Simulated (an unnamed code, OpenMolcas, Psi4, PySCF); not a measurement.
# What PBE and CCSD(T) cost for GaClF

GaClF (SMILES [F][Ga][Cl]) has 3 atoms, and is taken here as neutral and with spin multiplicity 2. A run at the CCSD(T)/def2-TZVPP level (121 basis functions) finished in 31 s in the unnamed code, on 1 thread of an Arm Neoverse V2.

Neighbour distances: Ga–Cl 2.17 Å, Ga–F 1.76 Å. Single points, computed with the unnamed code. Settings: def2-TZVPP (121 functions); unrestricted. Each run used 1 thread of an Arm Neoverse V2.

| Method | Energy (hartree) | Correlation energy (hartree) | Wall time | Notes |
| --- | --- | --- | --- | --- |
| BLYP | −2485.09061 | – | 2.8 s |  |
| PBE | −2484.45175 | – | 3.3 s |  |
| r²SCAN | −2484.94332 | – | 8.4 s |  |
| HF | −2482.32789 | – | 2.7 s |  |
| B3LYP | −2485.08715 | – | 4.5 s |  |
| PBE0-D4 | −2484.52474 | – | 4.5 s |  |
| ωB97M-V | −2484.87379 | – | 14 s |  |
| B2PLYP | −2484.47863 | – | 6.3 s | 15 frozen orbitals |
| MP2 | −2482.96125 | −0.63333 | 2.8 s | 15 frozen orbitals |
| RPA@PBE | −2483.24690 | −0.98065 | 5.7 s | 15 frozen orbitals |
| CCSD(T) | −2482.99493 | −0.66701 | 31 s | 15 frozen orbitals |

No ratio to PBE is drawn for the higher levels, because of different settings or searches for a lower state. MP2 gives 95 % of the correlation energy of CCSD(T).

Another geometry was used too. Neighbour distances: Ga–Cl 2.16 Å, Ga–F 1.76 Å. Single points, computed with PySCF 2.14.0. Settings: cc-pVTZ (107 functions); unrestricted. Each one ran with 1 thread of an Arm Neoverse V1.

| Method | Energy (hartree) | Dipole (D) | Notes |
| --- | --- | --- | --- |
| PBE | −2484.48523 | 1.82 |  |
| r²SCAN | −2484.97837 | 1.98 |  |
| PBE0 | −2484.55917 | 2.06 |  |
| B2PLYP | −2484.49482 | – | 15 frozen orbitals |

The geometry is the same as just above. Single points, computed with Psi4 1.11. Settings: cc-pVTZ (107 functions); unrestricted. Each run used 1 thread of an Intel Xeon Platinum 8259CL (Cascade Lake).

| Method | Energy (hartree) | Correlation energy (hartree) | Dipole (D) | Notes |
| --- | --- | --- | --- | --- |
| SVWN5 | −2479.93278 | – | 1.86 |  |
| r²SCAN | −2484.97826 | – | 1.98 |  |
| ωB97X-V | −2484.77294 | – | 2.11 |  |
| MP2 | −2482.93292 | −0.56615 | – | 15 frozen orbitals |

No ratio to SVWN5 is drawn for r²SCAN, ωB97X-V or MP2, since the runs differ in settings.

The geometry is the same as just above. Single points, computed with OpenMolcas 26.06. Settings: cc-pVTZ (107 functions); unrestricted. Each one ran with 1 thread of an Intel Xeon Platinum 8259CL (Cascade Lake).

| Method | Energy (hartree) | Dipole (D) | Notes |
| --- | --- | --- | --- |
| PBE | −2484.48522 | 1.82 | also forces |
| r²SCAN | −2484.97830 | 1.98 |  |
| HF | −2482.36678 | 2.44 | also forces |
| PBE0 | −2484.55916 | 2.06 | also forces |

No ratio to PBE is drawn for r²SCAN or PBE0, because of different settings or possibly different loads on the hosts.

The CCSD(T)/def2-TZVPP run was launched with `dft run molecule.yaml --threads 1 --pin off --max-ram 3480MiB --events-out events.jsonl --progress --plain --runs-dir runs`.

Times are wall-clock times, each measured once on a host shared with other jobs, which makes it rough. The unnamed code was a development build of December 2026, and later builds may differ in speed. Unless noted, its times include a search for a lower state from other starts. The results hold for the settings shown, and need not be converged.
